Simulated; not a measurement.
# The cost of calculations on Ge2H

Ge2H has 3 atoms, and is taken here with a charge of +1 and with spin multiplicity 3, which need not be its ground state. A run at the CCSDT(Q)/cc-pVDZ level (59 basis functions) finished in 26 s, on 1 thread of an Arm Neoverse V2. Every run below took under a minute.

Neighbour distances: Ge–Ge 2.46 Å, Ge–H 1.59 Å. Single points, computed with an electronic-structure code. Settings: cc-pVDZ (59 functions); unrestricted. Hardware for each run: 1 thread of an Arm Neoverse V2.

| Method | Energy (hartree) | Correlation energy (hartree) | Wall time | Notes |
| --- | --- | --- | --- | --- |
| PBE | −4153.57154 | – | 4.1 s |  |
| revPBE | −4153.88833 | – | 4.0 s |  |
| r²SCAN | −4154.16673 | – | 9.5 s | also forces |
| HF | −4150.94570 | – | 3.7 s |  |
| B3LYP | −4154.29147 | – | 3.0 s |  |
| HSE06 | −4153.67217 | – | 3.5 s |  |
| ωB97M-V | −4153.96281 | – | 18 s | also forces |
| B2PLYP | −4153.36270 | – | 4.2 s | 28 frozen orbitals |
| RPA@PBE | −4151.16233 | −0.25750 | 7.0 s | 28 frozen orbitals |
| BCCD | −4151.09068 | −0.14498 | 13 s | 28 frozen orbitals |
| CCSD(T) | −4151.09725 | −0.15155 | 15 s | 28 frozen orbitals; also forces |
| CCSDT(Q) | −4151.09963 | −0.15392 | 26 s | 28 frozen orbitals |

No ratio to PBE is drawn for the higher levels, because of different settings or searches for a lower state. CCSDT(Q) lies 2.38 millihartree below CCSD(T). The T1 diagnostic reaches 0.053, so coupled cluster is less dependable here than usual.

The CCSDT(Q) run was launched with `dft run in.yaml --threads 1 --pin off --events-out ev --progress --plain --max-ram 2393MiB`.

Times are wall-clock times, each measured once on a host shared with other jobs, which makes it rough. The times of the program are those of a development build of December 2026. Unless noted, its times include a search for a lower state from other starts. Results belong to these settings; their convergence is not shown here.
